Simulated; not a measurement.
# How long does PBE0 take for C3H11BKN?

C3H11BKN has 17 atoms, and is taken here as neutral and with spin multiplicity 3, which need not be its ground state. A run at the PBE0/def2-SVPD level (215 basis functions) took 20 s, on 2 threads of an Intel Xeon Platinum 8488C (Sapphire Rapids). Every run below took under a minute.

Neighbour distances include: K–N 2.53 Å, K–C 3.03 to 3.10 Å, K–B 2.94 Å, C–C 1.54 Å. Single point, computed with an electronic-structure code. Settings: def2-SVPD (215 functions); unrestricted. PBE0 took 20 s on 2 threads of an Intel Xeon Platinum 8488C (Sapphire Rapids). Result: energy −799.75047 hartree.

Another geometry was used too. Neighbour distances include: K–N 2.47 Å, K–C 2.81 to 2.86 Å, K–B 2.78 Å, C–C 1.53 Å. Single point, computed with an electronic-structure code. Settings: def2-SVP (149 functions); unrestricted; no search from other starts. r²SCAN-D4 took 7.2 s on 2 threads of an Intel Xeon Platinum 8488C (Sapphire Rapids). Result: energy −799.98258 hartree.

The PBE0/def2-SVPD run was launched with `dft run input.yaml --threads 2 --pin off --max-ram 4350MiB --events-out events.jsonl --progress --plain --runs-dir runs`.

Times are wall-clock times, each measured once on a shared host, where other jobs can slow it. The program was a development build of December 2026, and later builds may differ in speed. Unless noted, its times include a search for a lower state from other starts. The results hold for the settings shown, and need not be converged.
